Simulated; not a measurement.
The cost of calculations on C4H6I2N2Ni

C4H6I2N2Ni has 15 atoms, and is taken here with a charge of +1 and with spin multiplicity 4, which need not be its ground state. A run at the PBE0-D4/def2-TZVP level (367 basis functions) finished in 14 s, on one NVIDIA H100 GPU and 2 threads of an AMD EPYC 7R13 (Zen 3).

Neighbour distances include: Ni–I 2.53 Å, Ni–N 1.94 Å, C–N 1.16 Å, C–C 1.45 Å. Single points, run with an electronic-structure code. Settings: def2-TZVP (367 functions); unrestricted; no search from other starts; core potential. Each one ran with one NVIDIA H100 GPU and 2 threads of an AMD EPYC 7R13 (Zen 3).

Method        Energy (hartree)  Wall time  Notes
PBE-D4        −2368.67594       14 s       started from an earlier run
B97M-V        −2368.88542       20 s       started from an earlier run
r²SCAN-D4     −2369.32308       15 s       started from an earlier run
BHLYP-D4      −2368.94157       34 s       started from an earlier run
CAM-B3LYP-D4  −2369.20037       17 s       started from an earlier run
PBE0-D4       −2368.71160       14 s

No ratio to PBE-D4 is drawn for the higher levels, because of different settings or a start from an earlier run. A busy host probably lengthened the runs of PBE-D4, BHLYP-D4 and CAM-B3LYP-D4.

The PBE0-D4 run was launched with:
    dft run in.yaml --threads 2 --pin off --events-out ev --progress --plain --max-ram 32768MiB --backend cuda --devices 0, --max-vram 18GiB

Each time is the wall time of a single run on a shared host, where other jobs can slow it. Other jobs may have used the GPU too. The program was a development build of December 2026, and later builds may differ in speed. Results belong to these settings; their convergence is not shown here.
